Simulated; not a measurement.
# Sn4Ge3 at 2 levels of theory: results, times and hardware

The system is a crystal of composition Sn4Ge3. A run at the r²SCAN level (7 atoms, 12×12×4 k mesh) finished in 32 s, on 1 thread of an AMD EPYC 9R45 (Zen 5). Every run below took under a minute.

Cell: 7 atoms, space group P-3m1, edges of 4.217, 4.217 and 11.981 Å, angles of 90°, 90° and 120°, 26.36 Å³ per atom. Single points with forces and stress, computed with an electronic-structure code. Settings: no spin polarisation. Each one ran with 1 thread of an AMD EPYC 9R45 (Zen 5).
- PBE (plane waves to 420 eV with PAW; 6×6×2 mesh): 3.5 s; no gap, pressure 0.1 GPa, largest force 0.080 eV/Å
- r²SCAN (plane waves to 500 eV with PAW; 12×12×4 mesh): 32 s; no gap, pressure −1.7 GPa, largest force 0.143 eV/Å

No ratio is drawn from the two times, since the runs differ in settings.

The r²SCAN run was launched with `dft run input.yaml --threads 1 --pin off --max-ram 2560MiB --backend cpu --events-out ev --progress --plain --runs-dir out`.

Times are wall-clock times, each measured once on a host shared with other jobs, which makes it rough. The program was a development build of December 2026, and later builds may differ in speed. The results hold for the settings shown, and need not be converged.
